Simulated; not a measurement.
# How long does r²SCAN take for Cr3MnAl2?

The system is a crystal of composition Cr3MnAl2. A run at the r²SCAN level (6 atoms, 12×12×4 k mesh) finished in 5.3 min, on 2 threads of an Arm Neoverse N1.

Cell: 6 atoms, space group P4mm, edges of 3.053, 3.053 and 8.811 Å, angles of 90°, 13.69 Å³ per atom. Single points with forces and stress, computed with an electronic-structure code. Settings: a 12×12×4 k mesh.
- PBE (plane waves to 420 eV with PAW; no spin polarisation): 26 s on 1 thread of an Arm Neoverse V1; no gap, pressure −17.9 GPa, largest force 1.960 eV/Å
- PBEsol (plane waves to 420 eV with PAW; spin-polarised; also Bader charges, populations and fields on a grid): 7.9 min on 2 threads of an Arm Neoverse N1; no gap, pressure −14.2 GPa, largest force 1.072 eV/Å, net moment 0.44 μB
- r²SCAN (plane waves to 500 eV with PAW; spin-polarised; also Bader charges, populations and fields on a grid): 5.3 min on 2 threads of an Arm Neoverse N1; no gap, pressure −0.1 GPa, largest force 0.035 eV/Å, net moment 0.63 μB

No ratio to PBE is drawn for r²SCAN, since the runs differ in hardware and settings.

The r²SCAN run was launched with `dft run input.yaml --threads 2 --pin off --max-ram 4096MiB --backend cpu --events-out ev --progress --plain --runs-dir out`.

Each time is the wall time of a single run on a shared host, where other jobs can slow it. The times of the program are those of a development build of December 2026. With spin, its times can include a search for a lower state. Results belong to these settings; their convergence is not shown here.
